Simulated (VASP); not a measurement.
# Ru (P6_3/mmc) in VASP: a series of runs

Runs on Ru. Level: PBE. Tasks: elastic constants, constrained md.

All numbers are computed with VASP 6.6.1; they aren't measurements. Logs are shortened: lines on timing, memory, paths and dates and some standing lists are left out, and cuts for length are marked.

### 1 The crystal as given

It takes space group P6_3/mmc (No. 194, hexagonal). Conventional cell: a = 2.706 Å, b = 2.706 Å, c = 4.282 Å, α = 90.00°, β = 90.00°, γ = 120.00°. Around Ru (site symmetry -6m2) lie 12 Ru at 2.65 to 2.71 Å.

### 2 Elastic constants, PBE

Contents of INCAR:

```
SYSTEM = Ru
ALGO     = Fast           ! electronic algorithm
EDIFF    = 1E-8           ! SCF threshold, eV
ENCUT    = 600            ! plane-wave cutoff, eV
GGA      = PE             ! functional
IBRION   = 6              ! ionic algorithm
ISIF     = 3              ! what is computed and relaxed
ISMEAR   = -1             ! smearing method
LASPH    = .TRUE.         ! aspherical terms in the spheres
LCHARG   = .TRUE.         ! write CHGCAR
LREAL    = .FALSE.        ! projectors in reciprocal space
LWAVE    = .FALSE.        ! write WAVECAR
NBANDS   = 21             ! bands
NELM     = 60             ! most SCF steps
NFREE    = 2            
NSW      = 1              ! ionic steps
POTIM    = 0.015          ! step
PREC     = Accurate       ! precision mode
SIGMA    = 0.05           ! smearing width, eV
```

Contents of KPOINTS:

```
k-points
0
G
  8 8 5
  0 0 0
```

Contents of POSCAR:

```
Ru
1.0
    2.7058000000      0.0000000000      0.0000000000
   -1.3529000000      2.3432915376      0.0000000000
    0.0000000000      0.0000000000      4.2819000000
Ru
2
Direct
    0.6666666667      0.3333333333      0.7500000000
    0.3333333333      0.6666666667      0.2500000000
```

Potentials or basis: VASP PAW PBE potentials, release 64 (Ru_pv).

Run with:

```console
cat potpaw_PBE.64/Ru_pv/POTCAR > POTCAR
mpirun -np 1 vasp_std > vasp.out
```

OUTCAR:

```text
SYSTEM = Ru
   EDIFF = 1E-8
   ENCUT = 600
   GGA = PE
   IBRION = 6
   ISIF = 3
   ISMEAR = -1
   LASPH = .TRUE.
   LREAL = .FALSE.
   NELM = 60
   NFREE = 2
   NSW = 1
   POTIM = 0.015
   PREC = Accurate

 ion  position               nearest neighbor table
   1  0.667  0.333  0.750-   2 2.65   2 2.65   2 2.65   2 2.65   2 2.65   2 2.65
   2  0.333  0.667  0.250-   1 2.65   1 2.65   1 2.65   1 2.65   1 2.65   1 2.65

  LATTYP: Found a hexagonal cell.
 ALAT       =     2.7058000000
 C/A-ratio  =     1.5824894671

  Lattice vectors:

 A1 = (   2.7058000000,   0.0000000000,   0.0000000000)
 A2 = (  -1.3529000000,   2.3432915376,   0.0000000000)
 A3 = (   0.0000000000,   0.0000000000,   4.2819000000)

Analysis of symmetry for initial positions (statically):
=====================================================================
 Subroutine PRICEL returns:
 Original cell was already a primitive cell.

 Routine SETGRP: Setting up the symmetry group for a
 hexagonal supercell.

 Subroutine GETGRP returns: Found 24 space group operations
 (whereof 12 operations were pure point group operations)
 out of a pool of 24 trial point group operations.

The static configuration has the point symmetry D_3d.
 The point group associated with its full space group is D_6h.

Analysis of symmetry for dynamics (positions and initial velocities):
=====================================================================
 Subroutine PRICEL returns:
 Original cell was already a primitive cell.

 Routine SETGRP: Setting up the symmetry group for a
 hexagonal supercell.

 Subroutine GETGRP returns: Found 24 space group operations
 (whereof 12 operations were pure point group operations)
 out of a pool of 24 trial point group operations.

The dynamic configuration has the point symmetry D_3d.
 The point group associated with its full space group is D_6h.

 Subroutine INISYM returns: Found 24 space group operations
 (whereof 12 operations are pure point group operations),
 and found     1 'primitive' translations

----------------------------------------------------------------------------------------

                                     Primitive cell

  volume of cell :      27.1493

  direct lattice vectors                    reciprocal lattice vectors
     2.705800000  0.000000000  0.000000000     0.369576465  0.213375072  0.000000000
    -1.352900000  2.343291538  0.000000000     0.000000000  0.426750144  0.000000000
     0.000000000  0.000000000  4.281900000     0.000000000  0.000000000  0.233541185

  length of vectors
     2.705800000  2.705800000  4.281900000     0.426750144  0.426750144  0.233541185

  position of ions in fractional coordinates (direct lattice)
     0.666666667  0.333333333  0.750000000
     0.333333333  0.666666667  0.250000000

  ion indices of the primitive-cell ions
   primitive index   ion index
                 1           1
                 2           2

----------------------------------------------------------------------------------------

 KPOINTS: k-points

Automatic generation of k-mesh.
 Grid dimensions read from file:
 generate k-points for:    8    8    5

 Generating k-lattice:

  Cartesian coordinates                     Fractional coordinates (reciprocal lattice)
     0.046197058  0.026671884  0.000000000     0.125000000  0.000000000  0.000000000
     0.000000000  0.053343768  0.000000000     0.000000000  0.125000000  0.000000000
     0.000000000  0.000000000  0.046708237     0.000000000  0.000000000  0.200000000

  Length of vectors
     0.053343768  0.053343768  0.046708237

  Shift w.r.t. Gamma in fractional coordinates (k-lattice)
     0.000000000  0.000000000  0.000000000

[... 64 lines left out ...]
   EFERMI =   0.00;   METHOD = LEGACY
   ISMEAR =    -1;   SIGMA  =   0.05  broadening in eV -4-tet -1-fermi 0-gaus
   EFERMI_NEDOS =   21; number of points for ismear=-14 and -15
   IALGO  =     68    algorithm
   IMIX   =      4    mixing-type and parameters
     AMIX     =   0.40;   BMIX     =  1.00
     AMIX_MAG =   1.60;   BMIX_MAG =  1.00
  volume/ion in A,a.u.               =      13.57        91.61
  Fermi-wavevector in a.u.,A,eV,Ry     =   1.654022  3.125649 37.222674  2.735789
  Thomas-Fermi vector in A             =   2.742361
   LORBIT       =      0    0 simple, 1 ext, 2 COOP (PROOUT), +10 PAW based schemes
   GGA     = PE    functional components
   LHFCALC =     F    Hartree Fock is set to
   AEXX    =    0.0000 exact exchange contribution
   IVDW    =     0    specifies the selected vdW correction
   LEPSILON=     F    determine dielectric tensor
   LRPA    =     F    only Hartree local field effects (RPA)
 finite differences with symmetry
 non-spin polarized calculation
 RMM-DIIS sequential band-by-band and
  energy-cutoff  :      600.00
  volume of cell :       27.15
 maximum number of plane-waves:       929
 NGX is ok and might be reduce to    24
   NGX = 11   NGY = 11   NGZ = 17

--------------------------------------- Ionic step        1  -------------------------------------------

 number of electron      28.0000002 magnetization

 Free energy of the ion-electron system (eV)
  ---------------------------------------------------
  ext. energy  EPLUGINS =         0.00000000
  ---------------------------------------------------
  free energy    TOTEN  =       -18.50842221 eV

  energy without entropy =      -18.49887823  energy(sigma->0) =      -18.50365022

------------------------ aborting loop because EDIFF is reached ----------------------------------------

  FORCE on cell =-STRESS in cart. coord.  units (eV):
  Direction    XX          YY          ZZ          XY          YZ          ZX
  --------------------------------------------------------------------------------------
  -------------------------------------------------------------------------------------
  Total        0.7112835      0.7112835      0.5868859     -0.0000000      0.0000000     -0.0000000
  in kB       41.9753918     41.9753918     34.6342425     -0.0000000      0.0000000     -0.0000000
  external PRESSURE =      39.5283420 kB  Pullay stress =       0.0000000 kB
[... 89 lines left out ...]
  FREE ENERGIE OF THE ION-ELECTRON SYSTEM (eV)
  ---------------------------------------------------
  free  energy   TOTEN  =       -18.4855646531 eV

  energy  without entropy=      -18.4760606925  energy(sigma->0) =      -18.48081267

[... ionic steps 4 to 14 ...]

--------------------------------------- Ionic step       15  -------------------------------------------

 number of electron      28.0000001 magnetization

------------------------ aborting loop because EDIFF is reached ----------------------------------------
[... 67 lines left out ...]
--------------------------------------- Ionic step       17  -------------------------------------------

 number of electron      28.0000000 magnetization

 Free energy of the ion-electron system (eV)
  ---------------------------------------------------
  ext. energy  EPLUGINS =         0.00000000
  ---------------------------------------------------
  free energy    TOTEN  =       -18.50684483 eV

  energy without entropy =      -18.49726964  energy(sigma->0) =      -18.50205724

 E-fermi :  12.8290     XC(G=0): -14.1201

 val. band max:       12.6439214557   @ k =   0.3750   0.1250   0.4000
 cond. band min:      12.8356996915   @ k =   0.0000   0.0000   0.2000
 fundamental gap:      0.1917782359
 Fermi energy:        12.8289737259

 k-point     1 :       0.0000    0.0000    0.0000
  band No.  band energies     occupation
      1     -30.8111      2.00000
      2     -29.8703      2.00000
      3     -29.8703      2.00000
      4     -29.6998      2.00000
      5     -29.6998      2.00000
      6     -29.6667      2.00000
[... 565 lines left out ...]
     20      23.2675      0.00000
     21      24.8143      0.00000

 [... further k-points ...]

------------------------ aborting loop because EDIFF is reached ----------------------------------------

  FORCE on cell =-STRESS in cart. coord.  units (eV):
  Direction    XX          YY          ZZ          XY          YZ          ZX
  --------------------------------------------------------------------------------------
  -------------------------------------------------------------------------------------
  Total        0.7156449      0.7156449      0.6008215      0.0000000      0.0000000     -0.0000000
  in kB       42.2327752     42.2327752     35.4566342      0.0000000      0.0000000     -0.0000000
  external PRESSURE =      39.9740615 kB  Pullay stress =       0.0000000 kB
[... 17 lines left out ...]
  FREE ENERGIE OF THE ION-ELECTRON SYSTEM (eV)
  ---------------------------------------------------
  free  energy   TOTEN  =       -18.5068448301 eV

  energy  without entropy=      -18.4972696444  energy(sigma->0) =      -18.50205724

 INTERNAL STRAIN TENSORS FROM STRAINED CELLS
 ============================================

 INTERNAL STRAIN TENSOR FOR ION    1 for displacements in x,y,z  (eV/Angst):
          X           Y           Z          XY          YZ          ZX
  --------------------------------------------------------------------------------
  x    -0.00000     0.00000     0.00000     3.19991     0.00000    -0.00000
  y     3.16646    -3.21514     0.00000     0.00007     0.00007    -0.00002
  z     0.00000    -0.00000     0.00000     0.00000     0.01076    -0.00000

 INTERNAL STRAIN TENSORS FROM DISPLACED ATOMS
 ============================================

 INTERNAL STRAIN TENSOR FOR ION    1 for displacements in x,y,z  (eV/Angst):
          X           Y           Z          XY          YZ          ZX
  --------------------------------------------------------------------------------
  x     0.00000     0.00000     0.00000     3.22494     0.00000     0.00000
  y     3.22494    -3.22494     0.00000     0.00000     0.00000     0.00000
  z     0.00000     0.00000    -0.00000     0.00000     0.00000     0.00000

 INTERNAL STRAIN TENSOR FOR ION    2 for displacements in x,y,z  (eV/Angst):
          X           Y           Z          XY          YZ          ZX
  --------------------------------------------------------------------------------
  x     0.00000     0.00000     0.00000    -3.22494     0.00000     0.00000
  y    -3.22494     3.22494     0.00000     0.00000     0.00000     0.00000
  z    -0.00000     0.00000     0.00000     0.00000     0.00000    -0.00000

 Eigenvectors and eigenvalues of the dynamical matrix
 ----------------------------------------------------

   1 f  =    8.233075 THz    51.729934 2PiTHz  274.625812 cm-1    34.049246 meV
             X         Y         Z           dx          dy          dz
      1.352900  0.781097  3.211425    -0.000000    0.000000    0.707107
     -0.000000  1.562194  1.070475    -0.000000   -0.000000   -0.707107
[... 21 lines left out ...]
   6 f/i=    0.000000 THz     0.000001 2PiTHz    0.000004 cm-1     0.000000 meV
             X         Y         Z           dx          dy          dz
      1.352900  0.781097  3.211425    -0.025415   -0.117103   -0.696879
     -0.000000  1.562194  1.070475    -0.025415   -0.117103   -0.696879

--------------------------------------------------------------------------------------------------------

 ELASTIC MODULI CONTR FROM IONIC RELAXATION (kBar)
 Direction    XX          YY          ZZ          XY          YZ          ZX
 --------------------------------------------------------------------------------
 XX         -75.4181     75.4181     -0.0000     -0.0000      0.0000      0.0000
 YY          75.4181    -75.4181      0.0000      0.0000      0.0000     -0.0000
 ZZ          -0.0000      0.0000     -0.0000     -0.0000      0.0000      0.0000
 XY          -0.0000      0.0000     -0.0000    -75.4181      0.0000      0.0000
 YZ           0.0000      0.0000      0.0000      0.0000      0.0000      0.0000
 ZX           0.0000     -0.0000      0.0000      0.0000      0.0000     -0.0000
 --------------------------------------------------------------------------------

 TOTAL ELASTIC MODULI (kBar)
 Direction    XX          YY          ZZ          XY          YZ          ZX
 --------------------------------------------------------------------------------
 XX        6006.6498   1964.1495   1756.3426     -0.0000      0.0000      0.0000
 YY        1964.1495   6006.6498   1756.3426      0.0000      0.0000     -0.0000
 ZZ        1756.3426   1756.3426   6817.8080     -0.0000     -0.0000      0.0000
 XY          -0.0000      0.0000      0.0000   2021.2502      0.0000      0.0000
 YZ           0.0000     -0.0000      0.0000      0.0000   2027.7429      0.0000
 ZX           0.0000     -0.0000      0.0000      0.0000      0.0000   2027.7427
 --------------------------------------------------------------------------------
```

Wall time 6.3 min (1 thread of Intel Xeon 6975P-C, shared host); peak memory 0.25 GiB.

Results:

| Item | Value |
| --- | --- |
| Voigt bulk modulus | 335 GPa |
| Highest phonon frequency at Γ | 275 cm⁻¹ |

Phonon frequencies in cm⁻¹ (negative: imaginary):
| q point | frequencies |
| --- | --- |
| (0.000, 0.000, 0.000) | 0 0 0 209 209 275 |

Elastic tensor in Voigt notation (GPa, in the Cartesian axes of the cell as first typed):
```
605 201 179   0   0   0
201 605 179   0   0   0
179 179 685   0   0   0
  0   0   0 203   0   0
  0   0   0   0 203   0
  0   0   0   0   0 202
```

Clamped-ion elastic tensor (GPa):
```
612 193 179   0   0   0
193 612 179   0   0   0
179 179 685   0   0   0
  0   0   0 203   0   0
  0   0   0   0 203   0
  0   0   0   0   0 210
```

On the elastic constants: the pressures along x, y and z are 4.2, 4.2 and 3.5 GPa, from OUTCAR's first "in kB" line. With IBRION = 6, VASP's tables follow a convention in which the nine constants of the upper-left block (C11, C12, …, C33) lack the cell's pressure, while stability, moduli and sound speeds follow from the slopes of stress against strain, which include it. So each of those nine had the mean of the pressures along its two axes added, and the others, such as C44, are unchanged. For a stress that isn't hydrostatic this is approximate, and the constants may still be off by about 0.73 GPa. That makes C11 605 GPa in place of 601, and the Voigt bulk modulus 335 GPa in place of 331. The table in the OUTCAR excerpt is as VASP printed it.

Caveat: the cell is under stress, which shifts elastic constants.

(Part 1 of 3 ends here.)
